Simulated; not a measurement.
# How long does RPA@PBE take for C10H10Br4N2Ti?

C10H10Br4N2Ti has 27 atoms, and is taken here as neutral and with spin multiplicity 1. A run at the RPA@PBE/def2-SVP level (377 basis functions) took 20 s, on one NVIDIA H100 GPU and 2 threads of an AMD EPYC 7R13 (Zen 3), building on an earlier run. Every run below took under a minute.

Neighbour distances include: Ti–Br 2.39 to 2.46 Å, Ti–N 2.33 Å, C–N 1.34 to 1.35 Å, C–C 1.39 to 1.40 Å. Single points, run with an electronic-structure code. Settings: no search from other starts. Each one ran with one NVIDIA H100 GPU and 2 threads of an AMD EPYC 7R13 (Zen 3).

| Method | Basis | Energy (hartree) | Correlation energy (hartree) | HOMO–LUMO gap (eV) | Wall time | Notes |
| --- | --- | --- | --- | --- | --- | --- |
| PBE-D4 | def2-SVP (377 functions) | −11638.93065 | – | 2.10 | 15 s | started from an earlier run |
| r²SCAN-D4 | def2-TZVP (669 functions) | −11642.81067 | – | 2.43 | 15 s | density fitting; started from an earlier run |
| HF | STO-3G (160 functions) | −11506.24383 | – | 11.03 | 11 s |  |
| PBE0-D4 | def2-SVP (377 functions) | −11639.32073 | – | 3.97 | 13 s | started from an earlier run |
| MP2 | def2-SVP (377 functions) | −11632.90645 | −2.92093 | – | 14 s | 53 frozen orbitals; started from an earlier run |
| RPA@PBE | def2-SVP (377 functions) | −11634.15234 | −4.37011 | – | 20 s | 53 frozen orbitals; started from an earlier run |

No ratio to PBE-D4/def2-SVP is drawn for the higher levels, because of different settings or a start from an earlier run.

The RPA@PBE/def2-SVP run was launched with `dft run in.yaml --threads 2 --pin off --events-out ev --progress --plain --max-ram 32768MiB --backend cuda --devices 0, --max-vram 18GiB`.

Times are wall-clock times, each measured once on a host shared with other jobs, which makes it rough. Other jobs may have used the GPU too. The times of the program are those of a development build of December 2026. Results belong to these settings; their convergence is not shown here.
